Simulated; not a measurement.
# AlBNH4Cl: results and run times by method

AlBNH4Cl has 8 atoms, and is taken here as neutral and with spin multiplicity 1. A run at the r²SCAN-D4/def2-SVP level (84 basis functions) took 1.4 s, on 2 threads of an Intel Xeon Platinum 8259CL (Cascade Lake). Every run below took under ten seconds.

Neighbour distances include: Al–Cl 2.24 Å, B–Cl 1.78 Å, Al–N 1.89 Å, Al–B 2.49 Å. Single points, computed with an electronic-structure code. Each one ran with 2 threads of an Intel Xeon Platinum 8259CL (Cascade Lake).
- r²SCAN-D4 (def2-SVP, 84 functions; no search from other starts): 1.4 s; energy −784.34683 hartree, HOMO–LUMO gap 6.14 eV
- HF (STO-3G, 32 functions): 0.22 s; energy −774.16792 hartree

No cost ratio is given, since the runs differ in settings.

The r²SCAN-D4/def2-SVP run was launched with `dft run input.yaml --threads 2 --pin off --max-ram 4350MiB --events-out events.jsonl --progress --plain --runs-dir runs`.

Times are wall-clock times, each measured once on a host shared with other jobs, which makes it rough. The program was a development build of December 2026, and later builds may differ in speed. Unless noted, its times include a search for a lower state from other starts. Results belong to these settings; their convergence is not shown here.
